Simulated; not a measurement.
# What PBEsol and HSE06 cost for MgC63

The system is a supercell of composition MgC63. A run at the HSE06 level (64 atoms, 1×1×1 shifted k mesh) needed 1.9 min, on 7 threads of an Arm Neoverse V2. Every run below took under five minutes.

Cell: 64 atoms, edges of 7.108 Å, angles of 90°, 5.61 Å³ per atom. Single point with forces, populations and analysis of states, run with an electronic-structure code. Settings: plane waves to 420 eV with PAW; a 1×1×1 shifted k mesh; spin-polarised; symmetry off. HSE06 took 1.9 min on 7 threads of an Arm Neoverse V2. Result: largest force 0.213 eV/Å.

At one k point in this cell, the results of HSE06 may be off.

Starting cell: 64 atoms, edges of 7.108 Å, angles of 90°, 5.61 Å³ per atom. Its atoms' positions may differ from those above. Relaxation of the atoms, run with an electronic-structure code. Further output: populations. Settings: plane waves to 420 eV with PAW; a 1×1×1 shifted k mesh; no spin polarisation; symmetry off. PBEsol took 23 s on 7 threads of an Arm Neoverse V2. Result: no gap.

The HSE06 run was launched with `dft run in.yaml --threads 7 --pin off --max-ram 13300MiB --runs-dir r --events-out ev --progress --plain`.

Each time is the wall time of a single run on a host shared with other jobs, which makes it rough. The program was a development build of December 2026, and later builds may differ in speed. With spin, its times can include a search for a lower state. The 1×1×1 mesh is coarse, and a denser one would cost more. Results belong to these settings; their convergence is not shown here.
